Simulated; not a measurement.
# Timings for BSiP: PBE, CCSDT(Q) and more

BSiP has 3 atoms, and is taken here as neutral and with spin multiplicity 3, which need not be its ground state. A run at the CCSDT(Q)/cc-pVTZ level (98 basis functions) needed 68 s, on one NVIDIA H100 GPU and 2 threads of an AMD EPYC 7R13 (Zen 3). Every run below took under five minutes.

Neighbour distances: B–P 1.76 Å, B–Si 1.94 Å. Single points, computed with an electronic-structure code. Settings: unrestricted.

| Method | Basis | Energy (hartree) | Correlation energy (hartree) | Wall time | Hardware | Notes |
| --- | --- | --- | --- | --- | --- | --- |
| BLYP | cc-pVTZ (98 functions) | −655.56534 | – | 5.5 s | 1 × NVIDIA H100 + 2 threads, AMD EPYC 7R13 (Zen 3) |  |
| PBE | cc-pVTZ (98 functions) | −655.22218 | – | 5.0 s | 1 × NVIDIA H100 + 2 threads, AMD EPYC 7R13 (Zen 3) |  |
| r²SCAN | cc-pVTZ (98 functions) | −655.49427 | – | 6.0 s | 1 × NVIDIA H100 + 2 threads, AMD EPYC 7R13 (Zen 3) |  |
| HF | cc-pVTZ (98 functions) | −654.26192 | – | 15 s | 1 thread, AMD EPYC 7R13 (Zen 3) |  |
| B3LYP | cc-pVTZ (98 functions) | −655.60451 | – | 4.5 s | 1 × NVIDIA H100 + 2 threads, AMD EPYC 7R13 (Zen 3) |  |
| PBE0 | cc-pVTZ (98 functions) | −655.27587 | – | 4.1 s | 1 × NVIDIA H100 + 2 threads, AMD EPYC 7R13 (Zen 3) |  |
| ωB97M-V | cc-pVTZ (98 functions) | −655.51216 | – | 8.0 s | 1 × NVIDIA H100 + 2 threads, AMD EPYC 7R13 (Zen 3) |  |
| B2PLYP | cc-pVTZ (98 functions) | −655.29490 | – | 6.0 s | 1 × NVIDIA H100 + 2 threads, AMD EPYC 7R13 (Zen 3) | 11 frozen orbitals |
| MP2 | cc-pVDZ (50 functions) | −654.43944 | −0.20155 | 4.5 s | 1 thread, Arm Neoverse V2 | 11 frozen orbitals |
| RPA@PBE | cc-pVTZ (98 functions) | −654.75631 | −0.53486 | 4.4 s | 1 × NVIDIA H100 + 2 threads, AMD EPYC 7R13 (Zen 3) | 11 frozen orbitals |
| CCSD(T) | cc-pVTZ (98 functions) | −654.58692 | −0.32498 | 54 s | 1 × NVIDIA H100 + 2 threads, AMD EPYC 7R13 (Zen 3) | 11 frozen orbitals |
| CCSDT(Q) | cc-pVTZ (98 functions) | −654.59618 | −0.33424 | 68 s | 1 × NVIDIA H100 + 2 threads, AMD EPYC 7R13 (Zen 3) | 11 frozen orbitals |

No ratio to PBE/cc-pVTZ is drawn for the higher levels, because of different hardware or settings or searches for a lower state. ⟨S²⟩ of the unrestricted determinant reaches 2.50, against 2.00 for a pure spin state. CCSDT(Q)/cc-pVTZ lies 9.26 millihartree below CCSD(T)/cc-pVTZ. The T1 diagnostic reaches 0.082, so coupled cluster is less dependable here than usual.

Another geometry was used too. Neighbour distances: B–P 1.78 Å, B–Si 1.93 Å. The geometry need not be a minimum. Single points, run with an electronic-structure code. Each one ran with 1 thread of an Arm Neoverse V2.

| Method | Basis | Energy (hartree) | Wall time | Notes |
| --- | --- | --- | --- | --- |
| PBE | cc-pVDZ (50 functions) | −655.19776 | 21 s | unrestricted |
| MRCISD+Q(10,7) | STO-3G (23 functions) | −646.83360 | 2.3 s | frozen core; restricted open-shell |

No cost ratio is given, since the runs differ in settings.

The CCSDT(Q)/cc-pVTZ run was launched with `dft run in.yaml --threads 2 --pin off --events-out ev --progress --plain --max-ram 24576MiB --backend cuda --devices 0, --max-vram 18GiB`.

Times are wall-clock times, each measured once on a host shared with other jobs, which makes it rough. Other jobs may have used the GPU too. The program was a development build of December 2026, and later builds may differ in speed. Unless noted, its times include a search for a lower state from other starts. Results belong to these settings; their convergence is not shown here.
